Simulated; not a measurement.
# What PBE and CCSD(T) cost for CuPH4O

CuPH4O has 7 atoms, and is taken here as neutral and with spin multiplicity 1. A run at the CCSD(T)/def2-TZVPP level (193 basis functions) finished in 25 s, on 4 threads of an Intel Xeon at 2.6 GHz, building on an earlier run. Every run below took under a minute.

Neighbour distances: Cu–P 2.15 Å, Cu–O 1.80 Å, P–H 1.41 Å, O–H 0.96 Å. Single points, computed with an electronic-structure code. Settings: no search from other starts. Hardware for each run: 4 threads of an Intel Xeon at 2.6 GHz.

| Method | Basis | Energy (hartree) | Correlation energy (hartree) | HOMO–LUMO gap (eV) | Wall time | Notes |
| --- | --- | --- | --- | --- | --- | --- |
| PBE-D4 | def2-TZVP (137 functions) | −2059.10034 | – | 3.39 | 0.85 s | started from an earlier run |
| revPBE-D4 | def2-TZVP (137 functions) | −2059.40560 | – | 3.38 | 0.90 s | started from an earlier run |
| r²SCAN-D4 | def2-TZVP (137 functions) | −2059.50386 | – | 3.80 | 1.6 s | started from an earlier run |
| HF | 6-31G (57 functions) | −2056.44383 | – | 11.21 | 0.30 s |  |
| HSE06-D4 | def2-TZVP (137 functions) | −2059.10285 | – | 4.80 | 1.4 s | started from an earlier run |
| LC-ωPBE | def2-TZVP (137 functions) | −2059.22526 | – | 10.60 | 1.1 s | started from an earlier run |
| r²SCANh-D4 | def2-TZVP (137 functions) | −2059.47101 | – | 4.63 | 1.8 s | started from an earlier run |
| PBE-QIDH | def2-TZVP (137 functions) | −2058.73098 | – | – | 2.0 s | 15 frozen orbitals; started from an earlier run |
| MP2 | def2-TZVP (137 functions) | −2057.77926 | −0.87946 | – | 1.2 s | 15 frozen orbitals; started from an earlier run |
| RPA@PBE | def2-TZVP (137 functions) | −2058.06284 | −1.24413 | – | 1.7 s | 15 frozen orbitals; started from an earlier run |
| CCSD(T) | def2-TZVPP (193 functions) | −2057.86181 | −0.95722 | – | 25 s | 15 frozen orbitals; started from an earlier run |

No ratio to PBE-D4/def2-TZVP is drawn for the higher levels, because of different settings or a start from an earlier run.

The CCSD(T)/def2-TZVPP run was launched with `dft run in.yaml --threads 4 --pin off --events-out ev --progress --plain --max-ram 3916MiB`.

Each time is the wall time of a single run on a shared host, where other jobs can slow it. The times of the program are those of a development build of December 2026. The results hold for the settings shown, and need not be converged.
